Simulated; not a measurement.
# Timings for VAl4N2: PBE and r²SCAN

The system is a crystal of composition VAl4N2. A run at the r²SCAN level (7 atoms, 12×12×4 k mesh) took 28 s, on 1 thread of an Intel Xeon Platinum 8259CL (Cascade Lake). Every run below took under a minute.

Cell: 7 atoms, space group P-3m1, edges of 2.875, 2.875 and 11.805 Å, angles of 90°, 90° and 120°, 12.07 Å³ per atom. Single points with forces and stress, computed with an electronic-structure code. Settings: no spin polarisation. Hardware for each run: 1 thread of an Intel Xeon Platinum 8259CL (Cascade Lake).
- PBE (plane waves to 420 eV with PAW; 12×12×2 mesh): 5.5 s; no gap, pressure 0.1 GPa, largest force 0.029 eV/Å
- r²SCAN (plane waves to 500 eV with PAW; 12×12×4 mesh): 28 s; no gap, pressure −4.0 GPa, largest force 0.215 eV/Å

No ratio is drawn from the two times, since the runs differ in settings.

The r²SCAN run was launched with `dft run input.yaml --threads 1 --pin off --max-ram 2560MiB --backend cpu --events-out ev --progress --plain --runs-dir out`.

Times are wall-clock times, each measured once on a host shared with other jobs, which makes it rough. The program was a development build of December 2026, and later builds may differ in speed. Results belong to these settings; their convergence is not shown here.
